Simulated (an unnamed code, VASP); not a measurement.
What PBE and HSE06 cost for NaF

The system is a slab of composition NaF. A run at the HSE06 level (2 atoms, 6×6×1 k mesh) took 27 s in the unnamed code, on one NVIDIA H100 GPU and 2 threads of an AMD EPYC 7R13 (Zen 3).

Cell: 2 atoms, edges of 3.686, 3.686 and 24.600 Å, angles of 90°, 90° and 120°. Single points with forces, stress and bands on a path, run with the unnamed code. Settings: no spin polarisation.

Method  Basis        k mesh   Gap (eV)  Wall time  Hardware
PBE     PAW, 420 eV  12×12×1  5.47      5.5 s      2 threads, AMD EPYC 7R13 (Zen 3)
r²SCAN  PAW, 500 eV  12×12×1  6.36      10 s       2 threads, AMD EPYC 7R13 (Zen 3)
HSE06   PAW, 420 eV  6×6×1    7.30      27 s       1 × NVIDIA H100 + 2 threads, AMD EPYC 7R13 (Zen 3)
PBE0    PAW, 420 eV  6×6×1    8.02      29 s       1 × NVIDIA H100 + 2 threads, AMD EPYC 7R13 (Zen 3)

No ratio to PBE is drawn for r²SCAN, HSE06 or PBE0, since the runs differ in hardware or settings.

Another structure of this composition, at the start: 2 atoms, edges of 3.734, 3.734 and 24.600 Å, angles of 90°, 90° and 120°. Relaxations of the atoms and part of the cell, run with the unnamed code. Settings: a 12×12×1 k mesh; no spin polarisation. Each run used one NVIDIA H100 GPU and 2 threads of an AMD EPYC 7R13 (Zen 3).

Method  Basis        Gap (eV)  Wall time  Notes
LDA     PAW, 420 eV  5.72      14 s       also fields on a grid
r²SCAN  PAW, 500 eV  6.36      21 s

No ratio is drawn from the two times, since the runs differ in settings.

Cell: 2 atoms, edges of 3.686, 3.686 and 24.600 Å, angles of 90°, 90° and 120°. Single points with forces and stress, run with VASP 6.6.1. Settings: no spin polarisation. Each one ran with 1 MPI rank on an Intel Xeon.

Method  Basis                   k mesh   Gap (eV)
PBE     PAW (F, Na_pv), 520 eV  12×12×1  5.46
r²SCAN  PAW (F, Na_pv), 580 eV  12×12×1  6.38
PBE0    PAW (F, Na_pv), 520 eV  6×6×1    8.01

The starting cell is the same as just above. Relaxation of the atoms and part of the cell, computed with the unnamed code. Settings: plane waves to 420 eV with PAW; a 6×6×1 k mesh; no spin polarisation. HSE06 took 80 s on one NVIDIA H100 GPU and 2 threads of an AMD EPYC 7R13 (Zen 3). Result: gap 7.29 eV.

Each step of the PBE0 (VASP) run was launched with:
    mpirun -np 1 vasp_std > vasp.out

Times are wall-clock times, each measured once on a shared host, where other jobs can slow it. Other jobs may have used the GPU too. The times of the unnamed code are those of a development build of December 2026. Gaps lie between the cell's highest filled and lowest empty level on the k mesh. Results belong to these settings; their convergence is not shown here.
